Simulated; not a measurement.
C2H5Br4NW at 2 levels of theory: results, times and hardware

C2H5Br4NW has 13 atoms, and is taken here with a charge of +1 and with spin multiplicity 2. A run at the PBE0-D4/def2-TZVP level (355 basis functions) needed 19 s, on one NVIDIA H100 GPU and 2 threads of an AMD EPYC 7R13 (Zen 3), building on an earlier run. Every run below took under a minute.

Neighbour distances include: W–Br 2.39 to 2.59 Å, W–N 1.71 Å, Br–Br 2.86 Å, C–N 1.43 Å. Single points, computed with an electronic-structure code. Settings: def2-TZVP (355 functions); unrestricted; no search from other starts; core potential; started from an earlier run. Hardware for each run: one NVIDIA H100 GPU and 2 threads of an AMD EPYC 7R13 (Zen 3).

Method   Energy (hartree)  Wall time
PBE-D4   −10496.02964      17 s
PBE0-D4  −10496.31725      19 s

No ratio is drawn from the two times, because of a start from an earlier run.

The PBE0-D4 run was launched with:
    dft run in.yaml --threads 2 --pin off --events-out ev --progress --plain --max-ram 32768MiB --backend cuda --devices 0, --max-vram 18GiB

Times are wall-clock times, each measured once on a shared host, where other jobs can slow it. Other jobs may have used the GPU too. The times of the program are those of a development build of December 2026. Results belong to these settings; their convergence is not shown here.
